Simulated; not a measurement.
What r²SCAN and BHLYP cost for CH6BClFN

CH6BClFN has 11 atoms, and is taken here as neutral and with spin multiplicity 1. A geometry optimisation at the BHLYP/def2-SVP level (104 basis functions) finished in 62 s, on 2 threads of an Arm Neoverse V1. Every run below took under five minutes.

Neighbour distances at the start include: B–Cl 1.77 Å, B–F 1.32 Å, B–C 1.55 Å, N–H 1.01 to 1.03 Å. No bond of normal length joins CH3BClF and NH3, which come within 2.13 Å. Geometry optimisation, run with an electronic-structure code. Settings: def2-SVP (104 functions). BHLYP took 62 s on 2 threads of an Arm Neoverse V1. Result: energy −681.08570 hartree, dipole 6.17 D.

Neighbour distances at the start include: B–Cl 1.78 Å, B–F 1.33 Å, B–C 1.56 Å, N–H 1.02 to 1.04 Å. No bond of normal length joins CH3BClF and NH3, which come within 2.13 Å. Geometry optimisation, computed with an electronic-structure code. Settings: def2-SVP (104 functions). r²SCAN took 32 s on 4 threads of an Arm Neoverse V2. Result: energy −681.05029 hartree, dipole 6.11 D.

The BHLYP run was launched with:
    dft run input.yaml --threads 2 --pin off --max-ram 3072MiB --backend cpu --events-out ev --progress --plain --runs-dir out

Each time is the wall time of a single run on a shared host, where other jobs can slow it. The program was a development build of December 2026, and later builds may differ in speed. Unless noted, its times include a search for a lower state from other starts. The results hold for the settings shown, and need not be converged.
